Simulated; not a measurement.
# The cost of calculations on CF3O2S

CF3O2S has 7 atoms, and is taken here with a charge of −1 and with spin multiplicity 1. A run at the CCSD(T)/def2-SVP level (102 basis functions) finished in 4.2 s, on 8 threads of an Arm Neoverse V2.

Neighbour distances: S–O 1.51 Å, C–S 1.98 Å, C–F 1.35 to 1.36 Å. Single points, run with an electronic-structure code. Settings: def2-SVP (102 functions). Each one ran with 8 threads of an Arm Neoverse V2.

| Method | Energy (hartree) | Correlation energy (hartree) | Wall time | Notes |
| --- | --- | --- | --- | --- |
| PBE | −885.13550 | – | 0.44 s |  |
| SVWN5 | −881.15186 | – | 0.28 s |  |
| r²SCAN | −885.53059 | – | 1.0 s |  |
| HF | −882.86283 | – | 0.30 s |  |
| B3LYP | −885.77074 | – | 0.58 s |  |
| PBE0-D4 | −885.15327 | – | 0.58 s |  |
| ωB97M-V | −885.62265 | – | 2.2 s |  |
| B2PLYP | −885.23489 | – | 0.91 s | 11 frozen orbitals |
| MP2 | −884.05268 | −1.18985 | 0.42 s | 11 frozen orbitals |
| RPA@PBE | −884.52366 | −1.74255 | 0.81 s | 11 frozen orbitals |
| CCSD(T) | −884.09835 | −1.23553 | 4.2 s | 11 frozen orbitals |

On like hardware and at like settings, ωB97M-V took about 2.2 times as long as r²SCAN. No ratio to r²SCAN is drawn for the other higher levels, because of different settings, searches for a lower state or a very short run. MP2 gives 96 % of the correlation energy of CCSD(T).

The CCSD(T) run was launched with `dft run input.yaml --threads 8 --pin off --max-ram 17400MiB --events-out events.jsonl --progress --plain --runs-dir runs`.

Times are wall-clock times, each measured once on a shared host, where other jobs can slow it. The times of the program are those of a development build of December 2026. Unless noted, its times include a search for a lower state from other starts. Results belong to these settings; their convergence is not shown here.
